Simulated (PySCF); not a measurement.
# The cost of calculations on C6H6FS2

C6H6FS2 (SMILES Fc1cs[c+](C2CC2)s1) has 15 atoms, and is taken here with a charge of +1 and with spin multiplicity 1. An NMR calculation at the PBE0/pcSseg-1 level (197 basis functions) needed 34 s in PySCF, on 1 thread of an Arm Neoverse V1. Every run below took under a minute.

Neighbour distances: C–S 1.71 to 1.75 Å, C–F 1.31 Å, C–C 1.35 to 1.53 Å, C–H 1.08 Å. NMR calculations, computed with PySCF 2.14.0 (with in-house routines). Settings: density fitting. Each one ran with 1 thread of an Arm Neoverse V1.
- PBE (STO-3G, 59 functions): 12 s; mean C shielding 146.9 ppm, mean H shielding 29.43 ppm, HOMO–LUMO gap 3.23 eV
- PBE0 (pcSseg-1, 197 functions; also field gradients and a triplet excitation): 34 s; mean C shielding 78.6 ppm, mean H shielding 28.16 ppm, HOMO–LUMO gap 4.73 eV
- ωB97X-D (6-31G*, 146 functions; continuum solvent, water; also field gradients): 29 s; mean C shielding 96.3 ppm, mean H shielding 28.99 ppm, HOMO–LUMO gap 8.21 eV

No ratio to PBE/STO-3G is drawn for PBE0/pcSseg-1 or ωB97X-D/6-31G*, since the runs differ in settings.

Each time is the wall time of a single run on a shared host, where other jobs can slow it. The results hold for the settings shown, and need not be converged.
